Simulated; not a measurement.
# What PBE and r²SCAN cost for TiPd2Zn

The system is a crystal of composition TiPd2Zn. A relaxation of cell and atoms at the r²SCAN level (4 atoms, 14×14×14 k mesh) took 95 s, on 1 thread of an Intel Xeon Platinum 8488C (Sapphire Rapids). Every run below took under five minutes.

Starting cell: 4 atoms, space group Fm-3m, edges of 4.407 Å, angles of 60°, 15.13 Å³ per atom. Relaxations of cell and atoms, run with an electronic-structure code. Settings: a 14×14×14 k mesh; no spin polarisation.
- PBE (plane waves to 420 eV with PAW): 37 s on 1 thread of an Arm Neoverse V1; relaxed volume 15.11 Å³/atom, no gap
- r²SCAN (plane waves to 500 eV with PAW): 95 s on 1 thread of an Intel Xeon Platinum 8488C (Sapphire Rapids); relaxed volume 14.71 Å³/atom, no gap

No ratio is drawn from the two times, since the runs differ in hardware and settings.

The r²SCAN run was launched with `dft run input.yaml --threads 1 --pin off --max-ram 2560MiB --backend cpu --events-out ev --progress --plain --runs-dir out`.

Times are wall-clock times, each measured once on a shared host, where other jobs can slow it. The program was a development build of December 2026, and later builds may differ in speed. Results belong to these settings; their convergence is not shown here.
